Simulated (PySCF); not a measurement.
# What mPW1PW91 and PBE0 cost for C6H13B

C6H13B (SMILES C=C(C)CB(C)C) has 20 atoms, and is taken here as neutral and with spin multiplicity 1. An NMR calculation at the PBE0/pcSseg-1 level (184 basis functions) took 28 s in PySCF, on 1 thread of an Arm Neoverse V2. Every run below took under a minute.

Neighbour distances: C–C 1.32 to 1.50 Å, B–C 1.58 to 1.59 Å, C–H 1.08 to 1.09 Å. NMR calculations, run with PySCF 2.14.0 (with in-house routines). Settings: density fitting. Hardware for each run: 1 thread of an Arm Neoverse V2.

| Method | Basis | Mean C shielding (ppm) | Mean H shielding (ppm) | HOMO–LUMO gap (eV) | Wall time | Notes |
| --- | --- | --- | --- | --- | --- | --- |
| PBE0 | pcSseg-1 (184 functions) | 124.7 | 29.78 | 6.40 | 28 s | also field gradients and fields on a grid |
| mPW1PW91 | 6-31++G** (204 functions) | 140.1 | 29.96 | 6.39 | 23 s |  |

No cost ratio is given, since the runs differ in settings.

Each time is the wall time of a single run on a shared host, where other jobs can slow it. The results hold for the settings shown, and need not be converged.
